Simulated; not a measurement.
# Mg3Si at 6 levels of theory: results, times and hardware

Mg3Si has 4 atoms, and is taken here as neutral and with spin multiplicity 1. A run at the CCSD(T)/def2-TZVPP level (138 basis functions) finished in 68 s, on 4 threads of an Intel Xeon at 2.5 GHz, building on an earlier run.

Neighbour distances: Mg–Si 2.46 to 2.47 Å, Mg–Mg 2.98 to 3.02 Å. Single points, computed with an electronic-structure code. Settings: no search from other starts; started from an earlier run. Each run used 4 threads of an Intel Xeon at 2.5 GHz.

| Method | Basis | Energy (hartree) | Correlation energy (hartree) | HOMO–LUMO gap (eV) | Dipole (D) | Wall time | Notes |
| --- | --- | --- | --- | --- | --- | --- | --- |
| PBE-D4 | def2-TZVP (133 functions) | −889.15085 | – | 0.33 | 4.75 | 2.2 s | also forces |
| r²SCAN-D4 | def2-TZVP (133 functions) | −889.53717 | – | 0.46 | – | 3.2 s |  |
| BHLYP-D4 | def2-TZVP (133 functions) | −889.64006 | – | 2.64 | – | 4.0 s |  |
| LC-ωPBE | def2-TZVP (133 functions) | −889.27198 | – | 4.87 | – | 5.0 s |  |
| PBE0-D4 | def2-TZVP (133 functions) | −889.21671 | – | 1.49 | – | 3.3 s |  |
| CCSD(T) | def2-TZVPP (138 functions) | −888.42205 | −0.77464 | – | – | 68 s | 8 frozen orbitals |

No ratio to PBE-D4/def2-TZVP is drawn for the higher levels, since the runs differ in settings.

The CCSD(T)/def2-TZVPP run was launched with `dft run in.yaml --threads 4 --pin off --events-out ev --progress --plain --max-ram 3916MiB`.

Times are wall-clock times, each measured once on a shared host, where other jobs can slow it. The program was a development build of December 2026, and later builds may differ in speed. The results hold for the settings shown, and need not be converged.
